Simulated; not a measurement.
# Li63BS32: results and run times by method

The system is a supercell of composition Li63BS32. A run at the HSE06 level (96 atoms, 1×1×1 shifted k mesh) needed 20 s, on one NVIDIA GB200 GPU and 8 threads of an Arm Neoverse V2.

Cell: 96 atoms, edges of 11.314 Å, angles of 90°, 15.09 Å³ per atom. Single point with forces, populations and analysis of states, computed with an electronic-structure code. Settings: plane waves to 420 eV with PAW; a 1×1×1 shifted k mesh; no spin polarisation; symmetry off. HSE06 took 20 s on one NVIDIA GB200 GPU and 8 threads of an Arm Neoverse V2. Result: gap 2.69 eV, largest force 0.090 eV/Å.

Starting cell: 96 atoms, edges of 11.314 Å, angles of 90°, 15.09 Å³ per atom. Its atoms' positions may differ from those above. Relaxation of the atoms, computed with an electronic-structure code. Further output: populations. Settings: plane waves to 420 eV with PAW; a 1×1×1 shifted k mesh; no spin polarisation; symmetry off. PBEsol took 3.7 s on one NVIDIA GB200 GPU and 8 threads of an Arm Neoverse V2. Result: gap 1.80 eV.

The HSE06 run was launched with `dft run in.yaml --threads 8 --pin off --max-ram 118750MiB --runs-dir r --events-out ev --progress --plain --backend cuda --devices 0, --max-vram 170GiB`.

Times are wall-clock times, each measured once on a shared host, where other jobs can slow it. Other jobs may have used the GPU too. The times of the program are those of a development build of December 2026. Gaps lie between the cell's highest filled and lowest empty level on the k mesh. Results belong to these settings; their convergence is not shown here.
